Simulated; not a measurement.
# InSiH2S: results and run times by method

InSiH2S has 5 atoms, and is taken here with a charge of +1 and with spin multiplicity 1. A run at the r²SCAN-D4/def2-SVP level (72 basis functions) finished in 1.9 s, on 1 thread of an Intel Xeon Platinum 8259CL (Cascade Lake).

Neighbour distances: In–S 2.87 Å, Si–S 2.02 Å. No bond of normal length joins InSiS, H and H, which come within 0.82 Å. Single points, run with an electronic-structure code. Each one ran with 1 thread of an Intel Xeon Platinum 8259CL (Cascade Lake).
- r²SCAN-D4 (def2-SVP, 72 functions; no search from other starts; core potential): 1.9 s; energy −878.57303 hartree, HOMO–LUMO gap 3.14 eV
- HF (STO-3G, 47 functions): 0.91 s; energy −6362.61484 hartree

No cost ratio is given, since the runs differ in settings.

The r²SCAN-D4/def2-SVP run was launched with `dft run input.yaml --threads 1 --pin off --max-ram 2610MiB --events-out events.jsonl --progress --plain --runs-dir runs`.

Times are wall-clock times, each measured once on a host shared with other jobs, which makes it rough. The program was a development build of December 2026, and later builds may differ in speed. Unless noted, its times include a search for a lower state from other starts. Results belong to these settings; their convergence is not shown here.
